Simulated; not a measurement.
What PBE and HSE06 cost for NbW31Se64

The system is a supercell of composition NbW31Se64. A run at the HSE06 level (96 atoms, 1×1×1 shifted k mesh) took 3.3 min, on one NVIDIA H100 GPU and 4 threads of an AMD EPYC 7R13 (Zen 3), building on an earlier run. Every run below took under five minutes.

Cell: 96 atoms, edges of 13.000, 13.000 and 12.826 Å, angles of 90°, 90° and 120°, 19.55 Å³ per atom. Single points with forces, computed with an electronic-structure code. Settings: spin-polarised; total moment held. Each run used one NVIDIA H100 GPU and 4 threads of an AMD EPYC 7R13 (Zen 3).

Method  Basis                         k mesh         Gap (eV)  Largest force (eV/Å)  Net moment (μB)  Wall time  Notes
PBE     PAW (an earlier set), 420 eV  2×2×2 shifted  none      0.070                 1.00             77 s       started from an earlier run; also populations, field gradients and analysis of states
r²SCAN  PAW (an earlier set), 500 eV  1×1×1 shifted  0.07      0.373                 1.00             11 s
HSE06   PAW (an earlier set), 420 eV  1×1×1 shifted  –         0.563                 –                3.3 min    started from an earlier run; also populations, field gradients and analysis of states

No ratio to PBE is drawn for r²SCAN or HSE06, since the runs differ in settings. At one k point in this cell, the results of HSE06 may be off.

Each time is the wall time of a single run on a shared host, where other jobs can slow it. Other jobs may have used the GPU too. The times of the program are those of a development build of December 2026. With spin, its times can include a search for a lower state. Gaps lie between the cell's highest filled and lowest empty level on the k mesh. The results hold for the settings shown, and need not be converged.
